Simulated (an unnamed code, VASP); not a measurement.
# The cost of calculations on Al2

The system is a wire of composition Al2. A relaxation of the atoms and part of the cell at the r²SCAN level (2 atoms, 1×1×14 k mesh) finished in 2.3 min in the unnamed code, on 2 threads of an Arm Neoverse V1.

Starting cell: 2 atoms, edges of 10.100, 9.300 and 4.573 Å, angles of 90°. Relaxation of the atoms and part of the cell, run with the unnamed code. Further output: populations and fields on a grid. Settings: plane waves to 500 eV with PAW; a 1×1×14 k mesh; spin-polarised. r²SCAN took 2.3 min on 2 threads of an Arm Neoverse V1. Result: no gap, net moment 0.71 μB.

Another structure of this composition: 2 atoms, edges of 11.300, 9.300 and 2.456 Å, angles of 90°. Single point with forces, stress, populations and fields on a grid, computed with VASP 6.6.1. Settings: plane waves to 520 eV with PAW (Al); a 1×1×24 k mesh; spin-polarised; PBE. Result: no gap.

The r²SCAN run was launched with `dft run input.yaml --threads 2 --pin off --max-ram 5120MiB --backend cpu --events-out ev --progress --plain --runs-dir out`.

Each time is the wall time of a single run on a shared host, where other jobs can slow it. The times of the unnamed code are those of a development build of December 2026. With spin, its times can include a search for a lower state. The 1×1×14 and 1×1×24 meshes are coarse, and a denser one would cost more. Some runs may not have reached the lowest state. Results belong to these settings; their convergence is not shown here.
